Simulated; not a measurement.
# AgB2GeH at 3 levels of theory: results, times and hardware

AgB2GeH has 5 atoms, and is taken here as neutral and with spin multiplicity 1. A run at the CCSD(T)/def2-TZVP level (156 basis functions) needed 4.1 min, on 2 threads of an AMD EPYC (Zen 3). Every run below took under five minutes.

Neighbour distances: Ag–B 2.12 to 2.29 Å, B–Ge 1.88 to 2.48 Å, B–B 1.54 Å, B–H 1.17 Å. Single points, computed with an electronic-structure code. Hardware for each run: 2 threads of an AMD EPYC (Zen 3).
- r²SCAN-D4 (def2-SVP, 96 functions; no search from other starts; core potential): 5.7 s; energy −2273.89486 hartree
- HF (STO-3G, 56 functions): 11 s; energy −7247.44747 hartree

No ratio is drawn from the two times, since the runs differ in settings.

Another geometry was used too. Neighbour distances: Ag–B 2.15 to 2.31 Å, B–Ge 1.88 to 2.29 Å, B–B 1.56 Å, B–H 1.20 Å. Single point, run with an electronic-structure code. Settings: def2-TZVP (156 functions); core potential. CCSD(T) (11 frozen orbitals) took 4.1 min on 2 threads of an AMD EPYC (Zen 3). Result: energy −2272.29103 hartree, correlation energy −0.95076 hartree.

The CCSD(T)/def2-TZVP run was launched with `dft run input.yaml --threads 2 --pin off --max-ram 4350MiB --events-out events.jsonl --progress --plain --runs-dir runs`.

Each time is the wall time of a single run on a shared host, where other jobs can slow it. The times of the program are those of a development build of December 2026. Unless noted, its times include a search for a lower state from other starts. Results belong to these settings; their convergence is not shown here.
